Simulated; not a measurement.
# Timings for Sc4S3: PBE and r²SCAN

The system is a crystal of composition Sc4S3. A run at the r²SCAN level (7 atoms, 12×12×12 k mesh) needed 51 s, on 1 thread of an Intel Xeon 6975P-C (Granite Rapids). Every run below took under five minutes.

Cell: 7 atoms, space group R-3m, edges of 11.943 Å, angles of 17.4°, 19.09 Å³ per atom. Single points with forces and stress, computed with an electronic-structure code. Settings: a 12×12×12 k mesh; no spin polarisation. Each run used 1 thread of an Intel Xeon 6975P-C (Granite Rapids).
- PBE (plane waves to 420 eV with PAW; also bands on a path, DOS, Bader charges, populations and fields on a grid): 1.9 min; no gap, pressure 0.0 GPa, largest force 0.004 eV/Å
- r²SCAN (plane waves to 500 eV with PAW): 51 s; no gap, pressure −0.3 GPa, largest force 0.104 eV/Å

No ratio is drawn from the two times, since the runs differ in settings.

The r²SCAN run was launched with `dft run input.yaml --threads 1 --pin off --max-ram 2560MiB --backend cpu --events-out ev --progress --plain --runs-dir out`.

Times are wall-clock times, each measured once on a shared host, where other jobs can slow it. The program was a development build of December 2026, and later builds may differ in speed. The results hold for the settings shown, and need not be converged.
